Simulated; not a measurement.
# How long does HSE06 take for WSi7O16?

The system is a supercell of composition WSi7O16 with a charge of +2 per cell. A run at the HSE06 level (24 atoms, 1×1×1 shifted k mesh) finished in 16 s, on 8 threads of an Arm Neoverse V1, building on an earlier run.

Cell: 24 atoms, edges of 8.726, 8.726 and 7.186 Å, angles of 65.7°, 65.7° and 48.6°, 15.27 Å³ per atom. Single points with forces, run with an electronic-structure code. Settings: a 1×1×1 shifted k mesh; no spin polarisation. Hardware for each run: 8 threads of an Arm Neoverse V1.
- PBE (plane waves to 550 eV with PAW (an earlier set)): 2.5 s; gap 3.34 eV, largest force 0.027 eV/Å
- r²SCAN (plane waves to 500 eV with PAW (an earlier set)): 3.4 s; gap 3.72 eV, largest force 0.388 eV/Å
- HSE06 (plane waves to 420 eV with PAW (an earlier set); started from an earlier run; also populations and analysis of states): 16 s; gap 4.90 eV, largest force 0.698 eV/Å

No ratio to PBE is drawn for r²SCAN or HSE06, since the runs differ in settings.

The HSE06 run was launched with `dft run input.yaml --threads 8 --pin off --max-ram 18841MiB --backend cpu --events-out ev --progress --plain --runs-dir out`.

Times are wall-clock times, each measured once on a shared host, where other jobs can slow it. The program was a development build of December 2026, and later builds may differ in speed. Gaps lie between the cell's highest filled and lowest empty level on the k mesh. The 1×1×1 mesh is coarse, and a denser one would cost more. Results belong to these settings; their convergence is not shown here.
